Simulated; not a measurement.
# BGeNHF3 at 2 levels of theory: results, times and hardware

BGeNHF3 has 7 atoms, and is taken here as neutral and with spin multiplicity 1. A run at the r²SCAN-D4/def2-SVP level (107 basis functions) took 0.97 s, on 2 threads of an Intel Xeon 6975P-C (Granite Rapids).

Neighbour distances: Ge–F 1.82 Å, B–F 1.30 Å, B–N 1.24 Å, N–H 0.99 Å. No bond of normal length joins BNHF and GeF2, which come within 2.60 Å. Single points, run with an electronic-structure code. Hardware for each run: 2 threads of an Intel Xeon 6975P-C (Granite Rapids).

| Method | Basis | Energy (hartree) | HOMO–LUMO gap (eV) | Wall time | Notes |
| --- | --- | --- | --- | --- | --- |
| r²SCAN-D4 | def2-SVP (107 functions) | −2456.11914 | 4.44 | 0.97 s | no search from other starts |
| HF | STO-3G (44 functions) | −2424.56704 | – | 0.20 s |  |

No cost ratio is given, since the runs differ in settings.

The r²SCAN-D4/def2-SVP run was launched with `dft run input.yaml --threads 2 --pin off --max-ram 4350MiB --events-out events.jsonl --progress --plain --runs-dir runs`.

Each time is the wall time of a single run on a shared host, where other jobs can slow it. The program was a development build of December 2026, and later builds may differ in speed. Unless noted, its times include a search for a lower state from other starts. Results belong to these settings; their convergence is not shown here.
